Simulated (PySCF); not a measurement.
# How long does ωB97X take for AlSi2H6O?

AlSi2H6O has 10 atoms, and is taken here with a charge of +1 and with spin multiplicity 1. A run at the ωB97X-D3(BJ)/def2-TZVP level (178 basis functions) finished in 3.5 s in PySCF, on 1 thread of an AMD EPYC 9B45 (Zen 5). Every run below took under ten seconds.

Neighbour distances include: Si–Si 2.35 Å, Si–O 1.81 Å, Al–O 1.96 Å, Si–H 1.49 Å. Single points, run with PySCF 2.14.0 (with in-house routines). Settings: def2-TZVP (178 functions); density fitting. Hardware for each run: 1 thread of an AMD EPYC 9B45 (Zen 5).
- BP86-D3(BJ): 7.2 s; energy −900.18935 hartree, HOMO–LUMO gap 4.08 eV
- ωB97X-D3(BJ): 3.5 s; energy −900.18732 hartree, HOMO–LUMO gap 9.93 eV

With matching settings and hardware, ωB97X-D3(BJ) took about 0.49 times as long as BP86-D3(BJ). A ratio under one can come from fewer iterations or a quieter host.

Each time is the wall time of a single run on a shared host, where other jobs can slow it. Results belong to these settings; their convergence is not shown here.
